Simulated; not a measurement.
# Timings for BSiH3O2: PBE, CCSD(T) and more

BSiH3O2 (SMILES O=[SiH]BO) has 7 atoms, and is taken here as neutral and with spin multiplicity 1. A run at the CCSD(T)/def2-TZVPP level (177 basis functions) needed 43 s, on 2 threads of an Arm Neoverse V2.

Neighbour distances include: Si–O 1.53 Å, B–Si 2.04 Å, B–O 1.34 Å, Si–H 1.49 Å. Single points, computed with an electronic-structure code. Settings: def2-TZVPP (177 functions). Each one ran with 2 threads of an Arm Neoverse V2.

| Method | Energy (hartree) | Correlation energy (hartree) | HOMO–LUMO gap (eV) | Wall time | Notes |
| --- | --- | --- | --- | --- | --- |
| PBE-D4 | −466.37057 | – | – | 1.9 s |  |
| r²SCAN-D4 | −466.59603 | – | – | 3.7 s |  |
| B3LYP-D4 | −466.74901 | – | – | 2.6 s |  |
| PBE0-D4 | −466.39392 | – | 4.94 | 2.5 s |  |
| ωB97M-V | −466.63703 | – | – | 7.5 s |  |
| CCSD(T) | −465.94254 | −0.73948 | – | 43 s | 8 frozen orbitals |

At the same numerical settings on the same kind of machine, r²SCAN-D4 took about 2.0 times as long as PBE-D4, ωB97M-V about 4.1 times and CCSD(T) about 23 times.

The CCSD(T) run was launched with `dft run in.yaml --threads 2 --pin off --events-out ev --progress --plain --max-ram 4352MiB`.

Each time is the wall time of a single run on a host shared with other jobs, which makes it rough. The times of the program are those of a development build of December 2026. Unless noted, its times include a search for a lower state from other starts. The results hold for the settings shown, and need not be converged.
